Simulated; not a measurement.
# Timings for C3H11AlS: HF and r²SCAN

C3H11AlS (SMILES CC[CH2][AlH2-][SH2+]) has 16 atoms, and is taken here as neutral and with spin multiplicity 1. A run at the r²SCAN-D4/def2-SVP level (133 basis functions) needed 3.3 s, on 2 threads of an Arm Neoverse V1. Every run below took under ten seconds.

Neighbour distances include: Al–S 2.53 Å, Al–C 2.01 Å, C–C 1.52 to 1.54 Å, S–H 1.33 Å. Single points, computed with an electronic-structure code. Each one ran with 2 threads of an Arm Neoverse V1.

| Method | Basis | Energy (hartree) | HOMO–LUMO gap (eV) | Wall time | Notes |
| --- | --- | --- | --- | --- | --- |
| r²SCAN-D4 | def2-SVP (133 functions) | −761.12507 | 5.42 | 3.3 s | no search from other starts |
| HF | STO-3G (44 functions) | −750.81032 | – | 0.24 s |  |

No ratio is drawn from the two times, since the runs differ in settings.

The r²SCAN-D4/def2-SVP run was launched with `dft run input.yaml --threads 2 --pin off --max-ram 6090MiB --events-out events.jsonl --progress --plain --runs-dir runs`.

Each time is the wall time of a single run on a shared host, where other jobs can slow it. The program was a development build of December 2026, and later builds may differ in speed. Unless noted, its times include a search for a lower state from other starts. The results hold for the settings shown, and need not be converged.
